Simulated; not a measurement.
# What PBE and r²SCAN cost for Pt3Se2S

The system is a crystal of composition Pt3Se2S. A run at the r²SCAN level (6 atoms, 6×6×6 k mesh) needed 17 s, on 1 thread of an Intel Xeon Platinum 8488C (Sapphire Rapids). Every run below took under five minutes.

Cell: 6 atoms, space group R-3m, edges of 5.062 Å, angles of 73.4°, 19.36 Å³ per atom. Single points with forces and stress, run with an electronic-structure code. Settings: a 6×6×6 k mesh; no spin polarisation. Each run used 1 thread of an Intel Xeon Platinum 8488C (Sapphire Rapids).

| Method | Basis | Gap (eV) | Pressure (GPa) | Largest force (eV/Å) | Wall time | Notes |
| --- | --- | --- | --- | --- | --- | --- |
| PBE | PAW, 420 eV | none | 0.0 | 0.000 | 81 s | also bands on a path, DOS, Bader charges, populations and fields on a grid |
| r²SCAN | PAW, 500 eV | none | −2.5 | 0.437 | 17 s |  |

No cost ratio is given, since the runs differ in settings.

The r²SCAN run was launched with `dft run input.yaml --threads 1 --pin off --max-ram 2560MiB --backend cpu --events-out ev --progress --plain --runs-dir out`.

Times are wall-clock times, each measured once on a shared host, where other jobs can slow it. The program was a development build of December 2026, and later builds may differ in speed. The results hold for the settings shown, and need not be converged.
